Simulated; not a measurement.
# What PBE and HSE06 cost for ScGaN2

The system is a crystal of composition ScGaN2. A run at the HSE06 level (4 atoms, 6×6×6 k mesh) finished in 75 s, on 4 threads of an Arm Neoverse V1.

Cell: 4 atoms, space group R-3m, edges of 5.281 Å, angles of 33.8°, 10.16 Å³ per atom. Single points with forces, stress and bands on a path, run with an electronic-structure code. Settings: no spin polarisation. Each run used 4 threads of an Arm Neoverse V1.

| Method | Basis | k mesh | Gap (eV) | Pressure (GPa) | Largest force (eV/Å) | Wall time | Notes |
| --- | --- | --- | --- | --- | --- | --- | --- |
| PBE | PAW, 420 eV | 10×10×10 | 1.45 | 9.6 | 0.166 | 2.1 s | also fields on a grid |
| r²SCAN | PAW, 500 eV | 10×10×10 | 1.87 | 4.9 | 0.005 | 4.5 s |  |
| HSE06 | PAW, 420 eV | 6×6×6 | 2.68 | 3.4 | 0.068 | 75 s |  |

No ratio to PBE is drawn for r²SCAN or HSE06, since the runs differ in settings.

The HSE06 run was launched with `dft run input.yaml --threads 4 --pin off --max-ram 3686MiB --backend cpu --events-out ev --progress --plain --runs-dir out`.

Times are wall-clock times, each measured once on a shared host, where other jobs can slow it. The times of the program are those of a development build of December 2026. Gaps are read on the k mesh, which can miss the band edges. The results hold for the settings shown, and need not be converged.
